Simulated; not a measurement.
The cost of calculations on Ti8SiN6

The system is a supercell of composition Ti8SiN6. A run at the r²SCAN level (15 atoms, 4×4×4 k mesh) took 17 s, on 4 threads of an Intel Xeon 6975P-C (Granite Rapids). Every run below took under a minute.

Cell: 15 atoms, edges of 6.006 Å, angles of 60°, 10.21 Å³ per atom. Single points with forces, computed with an electronic-structure code. Settings: a 4×4×4 k mesh; no spin polarisation. Each one ran with 4 threads of an Intel Xeon 6975P-C (Granite Rapids).

Method  Basis                         Gap (eV)  Largest force (eV/Å)  Wall time
LDA     PAW (an earlier set), 420 eV  none      0.356                 6.3 s
PBEsol  PAW (an earlier set), 420 eV  none      0.210                 8.1 s
r²SCAN  PAW (an earlier set), 500 eV  none      0.124                 17 s

No ratio to LDA is drawn for r²SCAN, since the runs differ in settings.

The r²SCAN run was launched with:
    dft run input.yaml --threads 4 --pin off --max-ram 9420MiB --backend cpu --events-out ev --progress --plain --runs-dir out

Times are wall-clock times, each measured once on a host shared with other jobs, which makes it rough. The program was a development build of December 2026, and later builds may differ in speed. Results belong to these settings; their convergence is not shown here.
